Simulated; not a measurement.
# How long does CCSD take for SiPNH4O?

SiPNH4O has 8 atoms, and is taken here with a charge of −1 and with spin multiplicity 2. A run at the CCSD/def2-mTZVPP level (122 basis functions) finished in 61 s, on 2 threads of an Arm Neoverse V1. Every run below took under five minutes.

Neighbour distances include: Si–P 2.46 Å, P–O 1.68 Å, P–N 1.73 Å, Si–O 1.67 Å. Single point, run with an electronic-structure code. Settings: def2-TZVPD (199 functions); unrestricted; density fitting. B3LYP took 25 s on 2 threads of an Arm Neoverse V1. Result: energy −763.39129 hartree.

Another geometry was used too. Neighbour distances include: Si–P 2.51 Å, P–O 1.61 Å, P–N 1.70 Å, Si–O 1.77 Å. The geometry need not be a minimum. Single point, run with an electronic-structure code. Settings: def2-mTZVPP (122 functions); unrestricted. CCSD (12 frozen orbitals) took 61 s on 2 threads of an Arm Neoverse V1. Result: energy −761.99709 hartree, correlation energy −0.67041 hartree.

The CCSD/def2-mTZVPP run was launched with `dft run in.yaml --threads 2 --pin off --events-out ev --progress --plain --max-ram 4352MiB`.

Each time is the wall time of a single run on a shared host, where other jobs can slow it. The times of the program are those of a development build of December 2026. Unless noted, its times include a search for a lower state from other starts. The results hold for the settings shown, and need not be converged.
